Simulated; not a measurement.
CH7BN2 at 11 levels of theory: results, times and hardware

CH7BN2 (SMILES NBCN) has 11 atoms, and is taken here as neutral and with spin multiplicity 1. A run at the CCSD(T)/def2-TZVPP level (222 basis functions) needed 80 s, on 2 threads of an Intel Xeon Platinum 8259CL (Cascade Lake).

Neighbour distances include: C–N 1.46 Å, B–N 1.39 Å, B–C 1.58 Å, N–H 1.00 to 1.01 Å. Single points, run with an electronic-structure code. Each run used 2 threads of an Intel Xeon Platinum 8259CL (Cascade Lake).

Method      Basis                       Energy (hartree)  Correlation energy (hartree)  HOMO–LUMO gap (eV)  Dipole (D)  Wall time  Notes
LDA         def2-TZVPP (222 functions)  −175.19323        –                             4.37                –           2.1 s
revPBE-D4   def2-TZVPP (222 functions)  −176.74288        –                             4.58                –           2.8 s
B97M-V      def2-TZVPP (222 functions)  −176.76955        –                             5.31                –           10 s
r²SCAN-D4   def2-TZVPP (222 functions)  −176.67217        –                             5.22                2.48        5.5 s      also forces
HSE06-D4    def2-TZVPP (222 functions)  −176.55792        –                             6.20                –           4.3 s
PBE0-D4     def2-TZVPP (222 functions)  −176.56867        –                             6.99                –           3.4 s
r²SCANh-D4  def2-TZVPP (222 functions)  −176.66508        –                             6.12                –           4.9 s
B2PLYP      def2-TZVPP (222 functions)  −176.62530        –                             –                   –           7.0 s      4 frozen orbitals
MP2         def2-QZVPP (438 functions)  −176.39905        −0.75630                      –                   –           28 s       4 frozen orbitals
RPA@PBE     def2-TZVPP (222 functions)  −176.76742        −1.17067                      –                   –           8.0 s      4 frozen orbitals
CCSD(T)     def2-TZVPP (222 functions)  −176.40701        −0.77314                      –                   –           80 s       4 frozen orbitals

With matching settings and hardware, B2PLYP/def2-TZVPP took about 3.4 times as long as LDA/def2-TZVPP, RPA@PBE/def2-TZVPP about 3.9 times and CCSD(T)/def2-TZVPP about 39 times. No ratio to LDA/def2-TZVPP is drawn for r²SCAN-D4/def2-TZVPP or MP2/def2-QZVPP, since the runs differ in settings.

The CCSD(T)/def2-TZVPP run was launched with:
    dft run in.yaml --threads 2 --pin off --events-out ev --progress --plain --max-ram 4352MiB

Each time is the wall time of a single run on a host shared with other jobs, which makes it rough. The program was a development build of December 2026, and later builds may differ in speed. Unless noted, its times include a search for a lower state from other starts. Results belong to these settings; their convergence is not shown here.
